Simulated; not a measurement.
# The cost of calculations on BGe2H4Cl

BGe2H4Cl has 8 atoms, and is taken here as neutral and with spin multiplicity 1. A run at the r²SCAN-D4/def2-SVP level (116 basis functions) took 1.9 s, on 2 threads of an Arm Neoverse V2.

Neighbour distances include: Ge–Cl 2.30 to 2.51 Å, B–Ge 2.08 Å, B–Cl 1.96 Å, Ge–H 1.68 to 1.70 Å. Single points, run with an electronic-structure code. Each one ran with 2 threads of an Arm Neoverse V2.
- r²SCAN-D4 (def2-SVP, 116 functions; no search from other starts): 1.9 s; energy −4640.64730 hartree
- HF (STO-3G, 54 functions): 0.30 s; energy −4584.64497 hartree

No cost ratio is given, since the runs differ in settings.

The r²SCAN-D4/def2-SVP run was launched with `dft run input.yaml --threads 2 --pin off --max-ram 4350MiB --events-out events.jsonl --progress --plain --runs-dir runs`.

Times are wall-clock times, each measured once on a shared host, where other jobs can slow it. The program was a development build of December 2026, and later builds may differ in speed. Unless noted, its times include a search for a lower state from other starts. The results hold for the settings shown, and need not be converged.
